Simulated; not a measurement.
# As2Te3: results and run times by method

The system is a crystal of composition As2Te3. A run at the HSE06 level (5 atoms, 4×4×4 k mesh) finished in 76 s, on one NVIDIA H100 GPU and 2 threads of an AMD EPYC 7R13 (Zen 3). Every run below took under five minutes.

Cell: 5 atoms, space group R-3m, edges of 10.243 Å, angles of 22.8°, 28.25 Å³ per atom. Single points with forces and stress, computed with an electronic-structure code. Settings: no spin polarisation.
- PBE (plane waves to 420 eV with PAW; 6×6×6 mesh): 3.8 s on 4 threads of an Arm Neoverse V1; gap 0.48 eV, pressure 1.7 GPa, largest force 0.149 eV/Å
- r²SCAN (plane waves to 500 eV with PAW; 8×8×8 mesh; also bands on a path): 20 s on 2 threads of an AMD EPYC 7R13 (Zen 3); gap 0.42 eV, pressure 1.0 GPa, largest force 0.066 eV/Å
- HSE06 (plane waves to 420 eV with PAW; 4×4×4 mesh; also bands on a path): 76 s on one NVIDIA H100 GPU and 2 threads of an AMD EPYC 7R13 (Zen 3); gap 0.94 eV, pressure −0.7 GPa, largest force 0.298 eV/Å
- PBE0 (plane waves to 420 eV with PAW; 4×4×4 mesh; also bands on a path): 2.0 min on one NVIDIA H100 GPU and 2 threads of an AMD EPYC 7R13 (Zen 3); gap 1.49 eV, pressure −0.7 GPa, largest force 0.349 eV/Å

No ratio to PBE is drawn for r²SCAN, HSE06 or PBE0, since the runs differ in hardware and settings.

Starting cell: 5 atoms, space group R-3m, edges of 9.770 Å, angles of 23.9°, 26.99 Å³ per atom. Relaxations of cell and atoms, computed with an electronic-structure code. Settings: a 6×6×6 k mesh; no spin polarisation. Each one ran with 2 threads of an AMD EPYC 7R13 (Zen 3).
- PBE-D4 (plane waves to 420 eV with PAW): 18 s; relaxed volume 27.06 Å³/atom, gap 0.24 eV
- r²SCAN+rVV10 (plane waves to 500 eV with PAW): 2.1 min; relaxed volume 28.25 Å³/atom, gap 0.61 eV

No ratio is drawn from the two times, since the runs differ in settings.

The r²SCAN+rVV10 run was launched with `dft run input.yaml --threads 2 --pin off --max-ram 29491MiB --backend cpu --events-out ev --progress --plain --runs-dir out`.

Times are wall-clock times, each measured once on a host shared with other jobs, which makes it rough. Other jobs may have used the GPU too. The times of the program are those of a development build of December 2026. Gaps are read on the k mesh, which can miss the band edges. The results hold for the settings shown, and need not be converged.
